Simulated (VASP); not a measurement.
# The cost of calculations on CaAl4Si2H2O12

The system is a periodic cell of composition CaAl4Si2H2O12. A run at the r²SCAN level (42 atoms, 5×5×1 k mesh) finished in 3.6 min in VASP, on one NVIDIA H100 GPU and 4 MPI ranks on an AMD EPYC 7R13 (Zen 3). Every run below took under ten minutes.

Cell: 42 atoms, space group Cc, edges of 5.157, 5.157 and 19.414 Å, angles of 92.8°, 92.8° and 120°, 10.59 Å³ per atom. Single points with forces, stress and field gradients, computed with VASP 6.6.1. Settings: a 5×5×1 k mesh; no spin polarisation.

| Method | Basis | Gap (eV) | Pressure (GPa) | Largest force (eV/Å) | Wall time | Hardware |
| --- | --- | --- | --- | --- | --- | --- |
| PBE | PAW (Al, Ca_sv, H, O, Si), 520 eV | 4.54 | 0.0 | 0.020 | 7.0 min | 1 × NVIDIA H100 + 1 MPI rank, AMD EPYC 7R13 (Zen 3) |
| r²SCAN | PAW (Al, Ca_sv, H, O, Si), 580 eV | 5.25 | −5.6 | 0.405 | 3.6 min | 1 × NVIDIA H100 + 4 MPI ranks, AMD EPYC 7R13 (Zen 3) |

No cost ratio is given, since the runs differ in hardware and settings. The time of r²SCAN includes a first step with PBE, which took 1.7 min. A busy host probably lengthened the run of r²SCAN.

Each step of the r²SCAN run was launched with `mpirun -np 4 vasp_std > vasp.out`.

Times are wall-clock times, each measured once on a shared host, where other jobs can slow it. Other jobs may have used the GPU too. Gaps are read on the k mesh, which can miss the band edges. Results belong to these settings; their convergence is not shown here.
